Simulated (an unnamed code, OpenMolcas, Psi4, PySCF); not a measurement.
CH6O3Sn: results and run times by method

CH6O3Sn (SMILES [CH3][Sn]([OH])([OH])[OH]) has 11 atoms, and is taken here as neutral and with spin multiplicity 1. A run at the CCSD(T)/def2-TZVPP level (258 basis functions) needed 8.4 min in the unnamed code, on 4 threads of an Intel Xeon at 2.5 GHz.

Neighbour distances: Sn–O 1.96 Å, Sn–C 2.11 Å, O–H 0.96 Å, C–H 1.09 Å. Single points, computed with the unnamed code. Settings: core potential. Hardware for each run: 4 threads of an Intel Xeon at 2.5 GHz.

Method     Basis                       Energy (hartree)  Correlation energy (hartree)  HOMO–LUMO gap (eV)  Dipole (D)  Wall time  Notes
BLYP-D4    def2-TZVPP (258 functions)  −481.78295        –                             4.97                –           9.0 s
revPBE-D4  def2-TZVPP (258 functions)  −481.85822        –                             5.12                –           7.5 s
B97M-V     def2-TZVPP (258 functions)  −481.81130        –                             5.71                –           19 s
r²SCAN-D4  def2-TZVPP (258 functions)  −481.82955        –                             5.78                0.36        16 s       also forces
BHLYP-D4   def2-TZVPP (258 functions)  −481.67663        –                             9.93                –           12 s
HSE06-D4   def2-TZVPP (258 functions)  −481.58474        –                             6.85                –           14 s
PBE0-D4    def2-TZVPP (258 functions)  −481.59936        –                             7.63                –           12 s
PBE-QIDH   def2-TZVPP (258 functions)  −481.36727        –                             –                   –           27 s       8 frozen orbitals
MP2        def2-QZVPP (490 functions)  −481.02581        −1.52367                      –                   –           70 s       8 frozen orbitals
RPA@PBE    def2-TZVPP (258 functions)  −481.27578        −1.86273                      –                   –           20 s       8 frozen orbitals
CCSD(T)    def2-TZVPP (258 functions)  −480.77550        −1.28948                      –                   –           8.4 min    8 frozen orbitals

On like hardware and at like settings, BHLYP-D4/def2-TZVPP took about 0.61 times as long as B97M-V/def2-TZVPP, RPA@PBE/def2-TZVPP about as long and CCSD(T)/def2-TZVPP about 26 times. A ratio under one can come from fewer iterations or a quieter host. No ratio to B97M-V/def2-TZVPP is drawn for the other higher levels, because of different settings or possibly different loads on the hosts.

Neighbour distances: Sn–O 1.96 Å, Sn–C 2.11 Å, O–H 0.96 Å, C–H 1.09 Å. Single points, computed with Psi4 1.11. Settings: def2-SVP (112 functions); core potential.

Method  Energy (hartree)  Correlation energy (hartree)  HOMO–LUMO gap (eV)  Dipole (D)  Notes
SVWN5   −479.18237        –                             5.03                0.01
TPSS    −481.45757        –                             5.36                0.04
HF      −479.12303        –                             15.05               0.13
HSE06   −481.25303        –                             6.93                0.10
B2PLYP  −480.99750        –                             –                   –           8 frozen orbitals; density fitting for correlation
MP2     −479.95209        −0.82905                      –                   –           8 frozen orbitals
MP3     −479.96812        −0.84509                      –                   –           8 frozen orbitals
CCSD    −479.98360        −0.86056                      –                   –           8 frozen orbitals

MP2 gives 96 % of the correlation energy of CCSD.

Neighbour distances: Sn–O 1.96 Å, Sn–C 2.11 Å, O–H 0.96 Å, C–H 1.09 Å. Single points, run with PySCF 2.14.0. Settings: density fitting; core potential. Each one ran with 2 threads of an Intel Xeon Platinum 8375C (Ice Lake).

Method     Basis                       Energy (hartree)  Correlation energy (hartree)  HOMO–LUMO gap (eV)  Dipole (D)  Notes
PBE-D4     def2-TZVPP (258 functions)  −481.58925        –                             5.08                0.37
r²SCAN-D4  def2-TZVPP (258 functions)  −481.82960        –                             5.78                0.39
PBE0-D4    def2-TZVPP (258 functions)  −481.59941        –                             7.63                0.39
B2PLYP     def2-TZVPP (258 functions)  −481.49160        –                             –                   –           8 frozen orbitals
MP2        def2-TZVPP (258 functions)  −480.72336        −1.23749                      –                   –           8 frozen orbitals
CCSD(T)    def2-SVP (112 functions)    −480.00416        −0.88131                      –                   –           8 frozen orbitals

Neighbour distances: Sn–O 1.96 Å, Sn–C 2.11 Å, O–H 0.96 Å, C–H 1.09 Å. Single points, computed with OpenMolcas 26.06. Settings: def2-SVP (112 functions); core potential. Each run used 1 thread of an Intel Xeon Platinum 8259CL (Cascade Lake).

Method  Energy (hartree)  Correlation energy (hartree)  HOMO–LUMO gap (eV)  Dipole (D)  Notes
PBE     −481.21415        –                             5.08                0.05        also forces
r²SCAN  −481.45791        –                             5.84                0.08        also forces
HF      −479.12303        –                             15.05               0.13        also forces
B3LYP   −481.58502        –                             7.09                0.10        also forces
B2PLYP  −480.99754        –                             –                   –           8 frozen orbitals
MP2     −479.95209        −0.82905                      –                   –           8 frozen orbitals

The CCSD(T)/def2-TZVPP run was launched with:
    dft run in.yaml --threads 4 --pin off --events-out ev --progress --plain --max-ram 10444MiB

Each time is the wall time of a single run on a host shared with other jobs, which makes it rough. The times of the unnamed code are those of a development build of December 2026. Unless noted, its times include a search for a lower state from other starts. The results hold for the settings shown, and need not be converged.
